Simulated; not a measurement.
What PBE and PBE0 cost for SeCl4

SeCl4 has 5 atoms, and is taken here as neutral and with spin multiplicity 3, which need not be its ground state. A run at the PBE0-D4/def2-TZVP level (196 basis functions) took 17 s, on 4 threads of an Arm Neoverse V1. Every run below took under a minute.

Neighbour distances: Se–Cl 2.20 to 2.36 Å. Single points, computed with an electronic-structure code. Settings: def2-TZVP (196 functions); unrestricted; no search from other starts. Each one ran with 4 threads of an Arm Neoverse V1.

Method     Energy (hartree)  Wall time  Notes
PBE-D4     −4241.22513       12 s       started from an earlier run
r²SCAN-D4  −4242.17834       29 s       started from an earlier run
PBE0-D4    −4241.41766       17 s

No ratio to PBE-D4 is drawn for r²SCAN-D4 or PBE0-D4, because of different settings or a start from an earlier run.

The PBE0-D4 run was launched with:
    dft run in.yaml --threads 4 --pin off --events-out ev --progress --plain --max-ram 3916MiB

Times are wall-clock times, each measured once on a shared host, where other jobs can slow it. The program was a development build of December 2026, and later builds may differ in speed. The results hold for the settings shown, and need not be converged.
